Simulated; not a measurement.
# CH3ClMoO3 at 2 levels of theory: results, times and hardware

CH3ClMoO3 has 9 atoms, and is taken here with a charge of +1 and with spin multiplicity 2. A run at the PBE0/def2-SVPD level (174 basis functions) needed 47 s, on 2 threads of an Intel Xeon Platinum 8259CL (Cascade Lake). Every run below took under five minutes.

Neighbour distances: Mo–Cl 2.28 Å, Mo–O 1.67 to 1.83 Å, C–O 1.40 Å, C–H 1.10 Å. Single point, run with an electronic-structure code. Settings: def2-SVPD (174 functions); unrestricted; core potential. PBE0 took 47 s on 2 threads of an Intel Xeon Platinum 8259CL (Cascade Lake). Result: energy −792.95878 hartree.

Another geometry was used too. Neighbour distances: Mo–Cl 2.28 Å, Mo–O 1.66 to 1.78 Å, C–O 1.44 Å, C–H 1.04 to 1.09 Å. The geometry need not be a minimum. Single point, run with an electronic-structure code. Settings: cc-pVTZ-DK (273 functions); unrestricted. wPBEh took 4.0 min on 4 threads of an Intel Xeon Platinum 8259CL (Cascade Lake). Result: energy −4774.93494 hartree.

The PBE0/def2-SVPD run was launched with `dft run input.yaml --threads 2 --pin off --max-ram 5220MiB --events-out events.jsonl --progress --plain --runs-dir runs`.

Times are wall-clock times, each measured once on a host shared with other jobs, which makes it rough. The times of the program are those of a development build of December 2026. Unless noted, its times include a search for a lower state from other starts. The results hold for the settings shown, and need not be converged.
